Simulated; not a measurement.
ZrH3OCl3 at 2 levels of theory: results, times and hardware

ZrH3OCl3 has 8 atoms, and is taken here as neutral and with spin multiplicity 1. A geometry optimisation at the B3LYP-D4/def2-SVP level (114 basis functions) needed 49 s, on 2 threads of an Arm Neoverse V1. Every run below took under a minute.

Neighbour distances at the start: Zr–Cl 2.34 to 2.35 Å, Zr–O 2.00 Å, O–H 0.96 Å, H–H 0.72 Å. No bond of normal length joins ZrHOCl3 and H2, which come within 2.22 Å. Geometry optimisation, computed with an electronic-structure code. Settings: def2-SVP (114 functions); core potential. B3LYP-D4 took 49 s on 2 threads of an Arm Neoverse V1. Result: energy −1504.54918 hartree, dipole 3.10 D.

Neighbour distances at the start: Zr–Cl 2.35 to 2.48 Å, Zr–O 1.88 Å, O–H 0.97 Å, H–H 0.72 Å. No bond of normal length joins ZrHOCl3 and H2, which come within 2.58 Å. Geometry optimisation, run with an electronic-structure code. Settings: def2-SVP (114 functions); core potential. PBE-D4 took 13 s on 4 threads of an Arm Neoverse V1. Result: energy −1503.84489 hartree, dipole 2.71 D.

The B3LYP-D4 run was launched with:
    dft run input.yaml --threads 2 --pin off --max-ram 3072MiB --backend cpu --events-out ev --progress --plain --runs-dir out

Each time is the wall time of a single run on a shared host, where other jobs can slow it. The program was a development build of December 2026, and later builds may differ in speed. Unless noted, its times include a search for a lower state from other starts. Results belong to these settings; their convergence is not shown here.
